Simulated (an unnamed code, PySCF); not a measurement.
The cost of calculations on C3H11NSSi

C3H11NSSi (SMILES CCS[SiH2]NC) has 17 atoms, and is taken here as neutral and with spin multiplicity 1. An NMR calculation at the PBE0/pcSseg-1 level (171 basis functions) finished in PySCF.

Neighbour distances include: Si–S 2.14 Å, C–S 1.84 Å, Si–N 1.71 Å, C–N 1.44 Å. Single points, run with the unnamed code. Each one ran with 4 threads of an Arm Neoverse V1.

Method     Basis                     Energy (hartree)  Wall time  Notes
r²SCAN-D4  def2-SVP (147 functions)  −862.90797        2.4 s      no search from other starts
HF         STO-3G (49 functions)     −851.18655        0.20 s

No ratio is drawn from the two times, since the runs differ in settings.

Another geometry was used too. Neighbour distances include: Si–S 2.14 Å, C–S 1.83 Å, Si–N 1.70 Å, C–N 1.44 Å. NMR calculation with field gradients, run with PySCF 2.14.0 (with in-house routines). Settings: pcSseg-1 (171 functions); density fitting. Result: mean C shielding 160.4 ppm, mean H shielding 29.19 ppm, HOMO–LUMO gap 6.74 eV.

The r²SCAN-D4/def2-SVP run was launched with:
    dft run input.yaml --threads 4 --pin off --max-ram 7830MiB --events-out events.jsonl --progress --plain --runs-dir runs

Times are wall-clock times, each measured once on a host shared with other jobs, which makes it rough. The unnamed code was a development build of December 2026, and later builds may differ in speed. Unless noted, its times include a search for a lower state from other starts. Results belong to these settings; their convergence is not shown here.
